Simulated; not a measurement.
# The cost of calculations on C3H12B2NP

C3H12B2NP (SMILES BNB(P)C(C)C) has 19 atoms, and is taken here as neutral and with spin multiplicity 1. A run at the CCSD(T)/def2-SVP level (162 basis functions) needed 45 s, on 4 threads of an Arm Neoverse V1. Every run below took under a minute.

Neighbour distances include: B–P 1.94 Å, C–C 1.54 Å, B–N 1.42 to 1.44 Å, B–C 1.60 Å. Single points, computed with an electronic-structure code. Each run used 4 threads of an Arm Neoverse V1.

| Method | Basis | Energy (hartree) | Correlation energy (hartree) | Wall time | Notes |
| --- | --- | --- | --- | --- | --- |
| MP2 | def2-TZVPP (396 functions) | −566.40851 | −1.09907 | 12 s | 11 frozen orbitals |
| CCSD(T) | def2-SVP (162 functions) | −565.96820 | −1.01756 | 45 s | 11 frozen orbitals |

No cost ratio is given, since the runs differ in settings.

Another geometry was used too. Neighbour distances include: B–P 1.91 Å, C–C 1.53 to 1.54 Å, B–N 1.41 to 1.42 Å, B–C 1.59 Å. Single point, computed with an electronic-structure code. Settings: def2-SVP (162 functions); no search from other starts. r²SCAN-D4 took 2.7 s on 4 threads of an Arm Neoverse V1. Result: energy −566.96934 hartree.

The CCSD(T)/def2-SVP run was launched with `dft run input.yaml --threads 4 --pin off --max-ram 7830MiB --events-out events.jsonl --progress --plain --runs-dir runs`.

Times are wall-clock times, each measured once on a host shared with other jobs, which makes it rough. The times of the program are those of a development build of December 2026. Unless noted, its times include a search for a lower state from other starts. The results hold for the settings shown, and need not be converged.
